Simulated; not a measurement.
# How long does B3LYP take for WH8O?

WH8O has 10 atoms, and is taken here as neutral and with spin multiplicity 1. A geometry optimisation at the B3LYP-D4/def2-SVP level (86 basis functions) finished in 21 s, on 1 thread of an Intel Xeon 6975P-C (Granite Rapids). Every run below took under a minute.

Neighbour distances at the start: W–H 1.67 to 1.72 Å, O–H 0.97 to 0.99 Å. No bond of normal length joins WH6 and H2O, which come within 1.86 Å. Geometry optimisation, computed with an electronic-structure code. Settings: def2-SVP (86 functions); core potential. B3LYP-D4 took 21 s on 1 thread of an Intel Xeon 6975P-C (Granite Rapids). Result: energy −146.98978 hartree, dipole 4.08 D.

Neighbour distances at the start: W–H 1.67 to 1.72 Å, O–H 0.98 to 0.99 Å. No bond of normal length joins WH6 and H2O, which come within 1.86 Å. Geometry optimisation, run with an electronic-structure code. Settings: def2-SVP (86 functions); core potential. PBE-D4 took 29 s on 1 thread of an Arm Neoverse V1. Result: energy −146.89819 hartree, dipole 3.98 D.

The B3LYP-D4 run was launched with `dft run input.yaml --threads 1 --pin off --max-ram 2048MiB --backend cpu --events-out ev --progress --plain --runs-dir out`.

Times are wall-clock times, each measured once on a host shared with other jobs, which makes it rough. The times of the program are those of a development build of December 2026. Unless noted, its times include a search for a lower state from other starts. The results hold for the settings shown, and need not be converged.
